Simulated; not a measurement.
Pt2Cu at 9 levels of theory: results, times and hardware

Pt2Cu has 3 atoms, and is taken here with a charge of −1 and with spin multiplicity 5, which need not be its ground state. A run at the RPA@PBE/def2-TZVPD level (134 basis functions) finished in 8.0 s, on 4 threads of an Arm Neoverse V1, building on an earlier run. Every run below took under a minute.

Neighbour distances: Pt–Pt 2.44 Å, Pt–Cu 2.45 Å. Single points, computed with an electronic-structure code. Settings: def2-TZVPD (134 functions); unrestricted; no search from other starts; core potential; started from an earlier run. Each one ran with 4 threads of an Arm Neoverse V1.

Method        Energy (hartree)  Correlation energy (hartree)  Wall time  Notes
PBE-D4        −1879.12708       –                             4.5 s
revPBE-D4     −1879.35454       –                             4.5 s
B97M-V        −1878.87763       –                             19 s
r²SCAN-D4     −1879.36144       –                             11 s
CAM-B3LYP-D4  −1879.22663       –                             12 s
LC-ωPBE       −1879.01469       –                             16 s
PBE0-D4       −1878.98264       –                             9.0 s
B2PLYP        −1878.55461       –                             41 s       9 frozen orbitals
RPA@PBE       −1877.36594       −1.73589                      8.0 s      9 frozen orbitals

No ratio to PBE-D4 is drawn for the higher levels, because of a start from an earlier run. The highest filled level lies above zero in at least one run, where the extra charge is then held only by the finite basis.

The RPA@PBE run was launched with:
    dft run in.yaml --threads 4 --pin off --events-out ev --progress --plain --max-ram 3916MiB

Times are wall-clock times, each measured once on a host shared with other jobs, which makes it rough. The times of the program are those of a development build of December 2026. The results hold for the settings shown, and need not be converged.
